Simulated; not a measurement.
# Ge9H14O at 2 levels of theory: results, times and hardware

Ge9H14O has 24 atoms, and is taken here with a charge of +1 and with spin multiplicity 2. A run at the PBE0/cc-pVTZ level (613 basis functions) finished in 10 s, on one NVIDIA H100 GPU and 2 threads of an AMD EPYC 7R13 (Zen 3).

Neighbour distances: Ge–Ge 2.44 to 2.48 Å, Ge–O 1.67 Å, Ge–H 1.55 to 1.56 Å. Single points, run with an electronic-structure code. Settings: unrestricted; no search from other starts; density fitting. Each one ran with one NVIDIA H100 GPU and 2 threads of an AMD EPYC 7R13 (Zen 3).
- PBE-D4 (def2-TZVP, 547 functions; started from an earlier run): 8.5 s; energy −18773.65913 hartree
- PBE0 (cc-pVTZ, 613 functions): 10 s; energy −18774.35901 hartree

No ratio is drawn from the two times, since the runs differ in settings.

The PBE0/cc-pVTZ run was launched with `dft run in.yaml --threads 2 --pin off --events-out ev --progress --plain --max-ram 32768MiB --backend cuda --devices 0, --max-vram 18GiB`.

Each time is the wall time of a single run on a host shared with other jobs, which makes it rough. Other jobs may have used the GPU too. The times of the program are those of a development build of December 2026. The results hold for the settings shown, and need not be converged.
